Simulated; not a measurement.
# How long does r²SCAN take for CH3MgN?

CH3MgN has 6 atoms, and is taken here as neutral and with spin multiplicity 1. A run at the r²SCAN-D4/def2-SVP level (61 basis functions) took 1.0 s, on 2 threads of an Arm Neoverse V2. Every run below took under ten seconds.

Neighbour distances: Mg–C 2.28 Å, C–N 1.31 Å, N–H 1.02 Å, C–H 1.09 to 1.11 Å. Single points, computed with an electronic-structure code. Each run used 2 threads of an Arm Neoverse V2.
- r²SCAN-D4 (def2-SVP, 61 functions; no search from other starts): 1.0 s; energy −294.43988 hartree
- HF (STO-3G, 22 functions): 0.08 s; energy −289.82372 hartree

No cost ratio is given, since the runs differ in settings.

The r²SCAN-D4/def2-SVP run was launched with `dft run input.yaml --threads 2 --pin off --max-ram 4350MiB --events-out events.jsonl --progress --plain --runs-dir runs`.

Times are wall-clock times, each measured once on a shared host, where other jobs can slow it. The program was a development build of December 2026, and later builds may differ in speed. Unless noted, its times include a search for a lower state from other starts. Results belong to these settings; their convergence is not shown here.
